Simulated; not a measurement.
# CHP2: results and run times by method

CHP2 has 4 atoms, and is taken here as neutral and with spin multiplicity 2. A run at the RPA@PBE/cc-pVDZ level (55 basis functions) took 19 s, on 1 thread of an Arm Neoverse V1. Every run below took under a minute.

Neighbour distances: C–P 1.71 Å, C–H 1.10 Å. Single points, computed with an electronic-structure code. Settings: unrestricted. Hardware for each run: 1 thread of an Arm Neoverse V1.

| Method | Basis | Energy (hartree) | Correlation energy (hartree) | Wall time | Notes |
| --- | --- | --- | --- | --- | --- |
| PBE | cc-pVDZ (55 functions) | −720.93443 | – | 16 s |  |
| r²SCAN | cc-pVDZ (55 functions) | −721.22749 | – | 38 s |  |
| HF | cc-pVDZ (55 functions) | −719.86437 | – | 3.2 s |  |
| B3LYP | cc-pVDZ (55 functions) | −721.33396 | – | 18 s |  |
| PBE0 | cc-pVDZ (55 functions) | −720.99495 | – | 12 s |  |
| ωB97M-V | cc-pVDZ (55 functions) | −721.23656 | – | 49 s |  |
| B2PLYP | cc-pVDZ (55 functions) | −720.99283 | – | 12 s | 11 frozen orbitals |
| MP2 | def2-SVP (55 functions) | −719.88990 | −0.27545 | 5.0 s | 11 frozen orbitals; also forces |
| RPA@PBE | cc-pVDZ (55 functions) | −720.35886 | −0.53558 | 19 s | 11 frozen orbitals |

No ratio to PBE/cc-pVDZ is drawn for the higher levels, because of different settings or searches for a lower state. ⟨S²⟩ of the unrestricted determinant reaches 2.06, against 0.75 for a pure spin state.

The RPA@PBE/cc-pVDZ run was launched with `dft run in.yaml --threads 1 --pin off --events-out ev --progress --plain --max-ram 2393MiB`.

Times are wall-clock times, each measured once on a shared host, where other jobs can slow it. The program was a development build of December 2026, and later builds may differ in speed. Unless noted, its times include a search for a lower state from other starts. The results hold for the settings shown, and need not be converged.
